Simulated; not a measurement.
# Ge2SiH: results and run times by method

Ge2SiH has 4 atoms, and is taken here with a charge of +1 and with spin multiplicity 1. A run at the CCSDT(Q)/cc-pVDZ level (77 basis functions) needed 31 s, on 1 thread of an Arm Neoverse V2.

Neighbour distances: Ge–Si 2.23 to 2.31 Å, Ge–H 1.76 Å, Si–H 1.73 Å. Single points, run with an electronic-structure code. Each run used 1 thread of an Arm Neoverse V2.

| Method | Basis | Energy (hartree) | Correlation energy (hartree) | Wall time | Notes |
| --- | --- | --- | --- | --- | --- |
| PBE | cc-pVDZ (77 functions) | −4442.92754 | – | 11 s | unrestricted |
| r²SCAN | cc-pVDZ (77 functions) | −4443.63307 | – | 51 s | unrestricted; also forces |
| HF | cc-pVDZ (77 functions) | −4439.85230 | – | 31 s | unrestricted |
| HSE06 | cc-pVDZ (77 functions) | −4443.03935 | – | 23 s | unrestricted |
| PBE0 | cc-pVDZ (77 functions) | −4443.04310 | – | 3.0 s |  |
| ωB97M-V | cc-pVDZ (77 functions) | −4443.43795 | – | 57 s | unrestricted; also forces |
| B2PLYP | cc-pVDZ (77 functions) | −4442.72925 | – | 21 s | 33 frozen orbitals; unrestricted |
| MP2 | cc-pVDZ (77 functions) | −4440.06696 | −0.22743 | 3.3 s | 33 frozen orbitals |
| RPA@PBE | cc-pVDZ (77 functions) | −4440.22880 | −0.44012 | 19 s | 33 frozen orbitals; unrestricted |
| MRCISD+Q(8,8) | cc-pVDZ (77 functions) | −4440.12471 | – | 29 s | frozen core |
| CCSD(T) | cc-pVDZ (77 functions) | −4440.12401 | −0.28448 | 11 s | 33 frozen orbitals; also forces |
| CCSD(T) | aug-cc-pVDZ (108 functions) | −4440.13473 | −0.29260 | 6.5 s | 33 frozen orbitals; density fitting |
| BCCD(T) | cc-pVDZ (77 functions) | −4440.12419 | −0.28467 | 7.0 s | 33 frozen orbitals |
| CCSDT(Q) | cc-pVDZ (77 functions) | −4440.12846 | −0.28893 | 31 s | 33 frozen orbitals |

At the same numerical settings on the same kind of machine, MRCISD+Q(8,8)/cc-pVDZ took about 9.8 times as long as PBE0/cc-pVDZ, BCCD(T)/cc-pVDZ about 2.4 times and CCSDT(Q)/cc-pVDZ about 11 times. No ratio to PBE0/cc-pVDZ is drawn for some of the others, since the runs differ in settings. ⟨S²⟩ of the unrestricted determinant reaches 0.75, against 0.00 for a pure spin state. CCSDT(Q)/cc-pVDZ lies 4.45 millihartree below CCSD(T)/cc-pVDZ.

The CCSDT(Q)/cc-pVDZ run was launched with `dft run in.yaml --threads 1 --pin off --events-out ev --progress --plain --max-ram 2393MiB`.

Times are wall-clock times, each measured once on a host shared with other jobs, which makes it rough. The program was a development build of December 2026, and later builds may differ in speed. Unless noted, its times include a search for a lower state from other starts. The results hold for the settings shown, and need not be converged.
